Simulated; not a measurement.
# The cost of calculations on WHOF5

WHOF5 has 8 atoms, and is taken here with a charge of −1 and with spin multiplicity 2. A run at the PBE0-D4/def2-TZVPD level (292 basis functions) needed 30 s, on 4 threads of an Arm Neoverse V2. Every run below took under a minute.

Neighbour distances: W–F 1.86 Å, W–O 1.83 Å, O–H 0.96 Å. Single points, run with an electronic-structure code. Settings: def2-TZVPD (292 functions); unrestricted; no search from other starts; core potential. Hardware for each run: 4 threads of an Arm Neoverse V2.
- PBE-D4 (started from an earlier run): 18 s; energy −642.26665 hartree
- BHLYP-D4 (started from an earlier run): 51 s; energy −642.41156 hartree
- PBE0-D4: 30 s; energy −642.19663 hartree

No ratio to PBE-D4 is drawn for BHLYP-D4 or PBE0-D4, because of different settings or a start from an earlier run. The highest filled level lies above zero in at least one run, where the extra charge is then held only by the finite basis.

The PBE0-D4 run was launched with `dft run in.yaml --threads 4 --pin off --events-out ev --progress --plain --max-ram 4787MiB`.

Each time is the wall time of a single run on a shared host, where other jobs can slow it. The program was a development build of December 2026, and later builds may differ in speed. The results hold for the settings shown, and need not be converged.
